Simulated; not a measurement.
What revPBE and r²SCAN cost for ThGe2

The system is a crystal of composition ThGe2. A relaxation at fixed volume at the r²SCAN+rVV10 level (6 atoms, 6×6×6 k mesh) needed 77 s, on 8 threads of an Arm Neoverse N1. Every run below took under five minutes.

Starting cell: 6 atoms, space group Cmmm, edges of 8.597, 8.597 and 4.174 Å, angles of 90°, 90° and 152.7°, 23.62 Å³ per atom. Relaxations at fixed volume, run with an electronic-structure code. Settings: a 6×6×6 k mesh; no spin polarisation. Each run used 8 threads of an Arm Neoverse N1.

Method        Basis        Gap (eV)  Wall time
revPBE        PAW, 420 eV  none      26 s
r²SCAN+rVV10  PAW, 500 eV  none      77 s

No ratio is drawn from the two times, since the runs differ in settings.

The r²SCAN+rVV10 run was launched with:
    dft run input.yaml --threads 8 --pin off --max-ram 12288MiB --backend cpu --events-out ev --progress --plain --runs-dir out

Each time is the wall time of a single run on a host shared with other jobs, which makes it rough. The program was a development build of December 2026, and later builds may differ in speed. The results hold for the settings shown, and need not be converged.
